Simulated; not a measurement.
# B2SiNH3: results and run times by method

B2SiNH3 (SMILES B1B[SiH]=N1) has 7 atoms, and is taken here as neutral and with spin multiplicity 1. A run at the r²SCAN-D4/def2-SVP level (75 basis functions) finished in 2.3 s, on 1 thread of an Arm Neoverse V1. Every run below took under ten seconds.

Neighbour distances include: Si–N 1.70 Å, B–Si 1.89 Å, B–N 1.42 Å, B–B 1.61 Å. Single points, computed with an electronic-structure code. Hardware for each run: 1 thread of an Arm Neoverse V1.

| Method | Basis | Energy (hartree) | Wall time | Notes |
| --- | --- | --- | --- | --- |
| r²SCAN-D4 | def2-SVP (75 functions) | −395.39043 | 2.3 s | no search from other starts |
| HF | STO-3G (27 functions) | −389.70799 | 0.16 s |  |

No cost ratio is given, since the runs differ in settings.

The r²SCAN-D4/def2-SVP run was launched with `dft run input.yaml --threads 1 --pin off --max-ram 2610MiB --events-out events.jsonl --progress --plain --runs-dir runs`.

Times are wall-clock times, each measured once on a host shared with other jobs, which makes it rough. The times of the program are those of a development build of December 2026. Unless noted, its times include a search for a lower state from other starts. The results hold for the settings shown, and need not be converged.
